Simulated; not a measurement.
# Si2H6OF at 3 levels of theory: results, times and hardware

Si2H6OF (SMILES [OH2+][SiH2][SiH2]F) has 10 atoms, and is taken here with a charge of +1 and with spin multiplicity 1. A run at the CCSD(T)/def2-SVP level (94 basis functions) needed 7.8 s, on 1 thread of an Arm Neoverse V1. Every run below took under ten seconds.

Neighbour distances include: Si–Si 2.40 Å, Si–F 1.69 Å, Si–O 1.87 Å, Si–H 1.49 Å. Single points, computed with an electronic-structure code. Each run used 1 thread of an Arm Neoverse V1.

| Method | Basis | Energy (hartree) | Correlation energy (hartree) | Wall time | Notes |
| --- | --- | --- | --- | --- | --- |
| MP2 | def2-TZVPP (230 functions) | −756.32025 | −0.73635 | 7.8 s | 12 frozen orbitals |
| CCSD(T) | def2-SVP (94 functions) | −755.77881 | −0.62860 | 7.8 s | 12 frozen orbitals |

No ratio is drawn from the two times, since the runs differ in settings.

Another geometry was used too. Neighbour distances include: Si–Si 2.36 Å, Si–F 1.62 Å, Si–O 1.96 Å, Si–H 1.45 to 1.46 Å. Single point, computed with an electronic-structure code. Settings: def2-SVP (94 functions); no search from other starts. r²SCAN-D4 took 2.5 s on 1 thread of an Arm Neoverse V1. Result: energy −756.98309 hartree.

The CCSD(T)/def2-SVP run was launched with `dft run input.yaml --threads 1 --pin off --max-ram 2610MiB --events-out events.jsonl --progress --plain --runs-dir runs`.

Each time is the wall time of a single run on a shared host, where other jobs can slow it. The times of the program are those of a development build of December 2026. Unless noted, its times include a search for a lower state from other starts. The results hold for the settings shown, and need not be converged.
